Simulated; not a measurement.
# The cost of calculations on C4H2N2Se

C4H2N2Se (SMILES N#Cc1cc[se]n1) has 9 atoms, and is taken here as neutral and with spin multiplicity 1. A run at the CCSD(T)/def2-SVP level (126 basis functions) needed 27 s, on 2 threads of an Intel Xeon. Every run below took under a minute.

Neighbour distances include: N–Se 1.81 Å, C–Se 1.86 Å, C–N 1.16 to 1.32 Å, C–C 1.37 to 1.44 Å. Single points, run with an electronic-structure code. Each run used 2 threads of an Intel Xeon.

| Method | Basis | Energy (hartree) | Correlation energy (hartree) | Wall time | Notes |
| --- | --- | --- | --- | --- | --- |
| MP2 | def2-TZVPP (262 functions) | −2662.70055 | −1.27715 | 14 s | 15 frozen orbitals |
| CCSD(T) | def2-SVP (126 functions) | −2661.94594 | −1.12533 | 27 s | 15 frozen orbitals |

No cost ratio is given, since the runs differ in settings.

Another geometry was used too. Neighbour distances include: N–Se 1.76 Å, C–Se 1.85 Å, C–N 1.15 to 1.31 Å, C–C 1.36 to 1.42 Å. Single point, run with an electronic-structure code. Settings: def2-SVP (126 functions); no search from other starts. r²SCAN-D4 took 2.5 s on 2 threads of an Intel Xeon. Result: energy −2663.99521 hartree.

The CCSD(T)/def2-SVP run was launched with `dft run input.yaml --threads 2 --pin off --max-ram 4350MiB --events-out events.jsonl --progress --plain --runs-dir runs`.

Each time is the wall time of a single run on a host shared with other jobs, which makes it rough. The times of the program are those of a development build of December 2026. Unless noted, its times include a search for a lower state from other starts. Results belong to these settings; their convergence is not shown here.
